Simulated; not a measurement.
The cost of calculations on C3H8B

C3H8B (SMILES B[CH]CC) has 12 atoms, and is taken here as neutral and with spin multiplicity 2. A run at the r²SCAN-D4/def2-SVP level (96 basis functions) finished in 2.4 s, on 2 threads of an Arm Neoverse V2. Every run below took under ten seconds.

Neighbour distances: C–C 1.48 to 1.53 Å, B–C 1.51 Å, C–H 1.08 to 1.10 Å, B–H 1.17 Å. Single points, run with an electronic-structure code. Settings: unrestricted. Each run used 2 threads of an Arm Neoverse V2.

Method     Basis                    Energy (hartree)  Wall time  Notes
r²SCAN-D4  def2-SVP (96 functions)  −143.70877        2.4 s      no search from other starts
HF         STO-3G (28 functions)    −141.19890        0.13 s

No ratio is drawn from the two times, since the runs differ in settings.

The r²SCAN-D4/def2-SVP run was launched with:
    dft run input.yaml --threads 2 --pin off --max-ram 4350MiB --events-out events.jsonl --progress --plain --runs-dir runs

Each time is the wall time of a single run on a host shared with other jobs, which makes it rough. The program was a development build of December 2026, and later builds may differ in speed. Unless noted, its times include a search for a lower state from other starts. Results belong to these settings; their convergence is not shown here.
